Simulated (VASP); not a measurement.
# What revPBE and r²SCAN cost for KPt3Zn

The system is a crystal of composition KPt3Zn. A relaxation of cell and atoms at the r²SCAN level (5 atoms, 4×4×4 k mesh) finished in 17 min in VASP, with 1 MPI rank on an Intel Xeon.

Starting cell: 5 atoms, space group Pm-3m, edges of 4.410 Å, angles of 90°, 17.15 Å³ per atom. Relaxations of cell and atoms, run with VASP 6.6.1. Settings: a 4×4×4 k mesh; no spin polarisation. Hardware for each run: 1 MPI rank on an Intel Xeon.

| Method | Basis | Relaxed volume (Å³/atom) | Gap (eV) | Wall time |
| --- | --- | --- | --- | --- |
| revPBE | PAW (K_sv, Pt, Zn), 500 eV | 22.56 | none | 49 s |
| r²SCAN | PAW (K_sv, Pt, Zn), 550 eV | 21.07 | none | 17 min |

No cost ratio is given, since the runs differ in settings. The time of r²SCAN includes a first relaxation with PBE, which took 2.9 min.

Each step of the r²SCAN run was launched with `mpirun -np 1 vasp_std > vasp.out`.

Each time is the wall time of a single run on a shared host, where other jobs can slow it. The results hold for the settings shown, and need not be converged.
